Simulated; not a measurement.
# How long does r²SCAN take for SbS2?

The system is a crystal of composition SbS2. A relaxation of cell and atoms at the r²SCAN level (3 atoms, 12×12×12 k mesh) needed 3.1 min, on 1 thread of a virtual AMD Turin (Zen 5). Every run below took under five minutes.

Starting cell: 3 atoms, space group R3m, edges of 6.698 Å, angles of 31.4°, 24.07 Å³ per atom. Relaxation of cell and atoms, run with an electronic-structure code. Settings: plane waves to 500 eV with PAW; a 12×12×12 k mesh; no spin polarisation. r²SCAN took 3.1 min on 1 thread of a virtual AMD Turin (Zen 5). Result: relaxed volume 24.32 Å³/atom, no gap.

Starting cell: 3 atoms, space group R3m, edges of 6.851 Å, angles of 30.9°, 25.05 Å³ per atom. Relaxation of cell and atoms, run with an electronic-structure code. Settings: plane waves to 420 eV with PAW; a 12×12×12 k mesh; no spin polarisation. PBE took 2.5 min on 1 thread of an Intel Xeon Platinum 8488C (Sapphire Rapids). Result: relaxed volume 26.31 Å³/atom, no gap.

The r²SCAN run was launched with `dft run input.yaml --threads 1 --pin off --max-ram 2560MiB --backend cpu --events-out ev --progress --plain --runs-dir out`.

Times are wall-clock times, each measured once on a shared host, where other jobs can slow it. The times of the program are those of a development build of December 2026. Results belong to these settings; their convergence is not shown here.
